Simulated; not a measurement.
# C2H5Au: results and run times by method

C2H5Au has 8 atoms, and is taken here with a charge of +1 and with spin multiplicity 2. A run at the PBE0-D4/def2-SVP level (85 basis functions) needed 2.5 s, on 4 threads of an Intel Xeon at 2.5 GHz (Skylake/Cascade Lake).

Neighbour distances: Au–C 2.34 Å, C–C 1.37 Å, Au–H 1.57 Å, C–H 1.09 Å. Single points, run with an electronic-structure code. Settings: unrestricted; core potential. Each run used 4 threads of an Intel Xeon at 2.5 GHz (Skylake/Cascade Lake).

| Method | Basis | Energy (hartree) | Wall time | Notes |
| --- | --- | --- | --- | --- |
| LDA | def2-TZVPP | −213.67474 | 4.4 s |  |
| PBE-D4 | def2-TZVPP | −214.56868 | 6.6 s |  |
| r²SCAN-D4 | def2-TZVPP | −214.64611 | 9.0 s |  |
| B3LYP-D4 | def2-TZVPP | −214.69817 | 6.5 s |  |
| PBE0-D4 | def2-SVP (85 functions) | −214.43177 | 2.5 s |  |
| ωB97M-V | def2-TZVPP | −214.49819 | 15 s |  |
| B2PLYP | def2-TZVPP | −214.41809 | 10 s | 2 frozen orbitals |

No ratio to PBE-D4/def2-TZVPP is drawn for the higher levels, because of different settings or searches for a lower state.

The PBE0-D4/def2-SVP run was launched with `dft run input.yaml --threads 4 --pin off --max-ram 10240MiB --backend cpu --events-out ev --progress --plain --runs-dir out`.

Times are wall-clock times, each measured once on a host shared with other jobs, which makes it rough. The program was a development build of December 2026, and later builds may differ in speed. Unless noted, its times include a search for a lower state from other starts. The results hold for the settings shown, and need not be converged.
